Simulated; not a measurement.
# The cost of calculations on C8H6O

C8H6O (SMILES C#Cc1cc(C=C)co1) has 15 atoms, and is taken here as neutral and with spin multiplicity 1. A run at the CCSD(T)/def2-SVP level (156 basis functions) needed 61 s, on 2 threads of an Intel Xeon Platinum 8488C (Sapphire Rapids). Every run below took under five minutes.

Neighbour distances: C–O 1.34 to 1.36 Å, C–C 1.21 to 1.46 Å, C–H 1.07 to 1.10 Å. Single points, computed with an electronic-structure code. Each run used 2 threads of an Intel Xeon Platinum 8488C (Sapphire Rapids).
- MP2 (def2-TZVPP, 363 functions; 9 frozen orbitals): 20 s; energy −382.79942 hartree, correlation energy −1.47288 hartree
- CCSD(T) (def2-SVP, 156 functions; 9 frozen orbitals): 61 s; energy −382.20846 hartree, correlation energy −1.31011 hartree

No cost ratio is given, since the runs differ in settings.

Another geometry was used too. Neighbour distances: C–O 1.34 to 1.36 Å, C–C 1.20 to 1.45 Å, C–H 1.05 to 1.08 Å. Single point, computed with an electronic-structure code. Settings: def2-SVP (156 functions); no search from other starts. r²SCAN-D4 took 2.3 s on 2 threads of an Intel Xeon Platinum 8488C (Sapphire Rapids). Result: energy −383.06558 hartree, HOMO–LUMO gap 3.76 eV.

The CCSD(T)/def2-SVP run was launched with `dft run input.yaml --threads 2 --pin off --max-ram 5220MiB --events-out events.jsonl --progress --plain --runs-dir runs`.

Each time is the wall time of a single run on a host shared with other jobs, which makes it rough. The times of the program are those of a development build of December 2026. Unless noted, its times include a search for a lower state from other starts. Results belong to these settings; their convergence is not shown here.
